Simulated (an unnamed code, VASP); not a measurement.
# What PBE and r²SCAN cost for K2MgC2H8O10

The system is a periodic cell of composition K2MgC2H8O10. A run at the r²SCAN level (46 atoms, 3×4×2 k mesh) needed 3.1 min in the unnamed code, on 1 thread of an Arm Neoverse V2.

Cell: 46 atoms, space group P2_1/c, edges of 6.948, 6.269 and 12.259 Å, angles of 90°, 113.4° and 90°, 10.65 Å³ per atom. Single points with forces, stress, populations and field gradients, run with the unnamed code. Settings: a 3×4×2 k mesh; no spin polarisation. Hardware for each run: 1 thread of an Arm Neoverse V2.

| Method | Basis | Gap (eV) | Pressure (GPa) | Largest force (eV/Å) | Wall time |
| --- | --- | --- | --- | --- | --- |
| PBE | PAW, 420 eV | 4.72 | −0.3 | 0.395 | 90 s |
| r²SCAN | PAW, 500 eV | 5.24 | −3.7 | 0.949 | 3.1 min |

No ratio is drawn from the two times, since the runs differ in settings.

The cell is the same as above. Single point with forces, stress and field gradients, run with VASP 6.6.1. Settings: plane waves to 580 eV with PAW (C, H, K_sv, Mg, O); a 3×4×2 k mesh; no spin polarisation. r²SCAN result: gap 5.25 eV, pressure −3.5 GPa, largest force 0.593 eV/Å.

The forces show that the atoms are well away from equilibrium.

The r²SCAN (unnamed code) run was launched with `dft run input.yaml --threads 1 --pin off --max-ram 3072MiB --backend cpu --events-out ev --progress --plain --runs-dir out`.

Times are wall-clock times, each measured once on a host shared with other jobs, which makes it rough. The unnamed code was a development build of December 2026, and later builds may differ in speed. Gaps are read on the k mesh, which can miss the band edges. The results hold for the settings shown, and need not be converged.
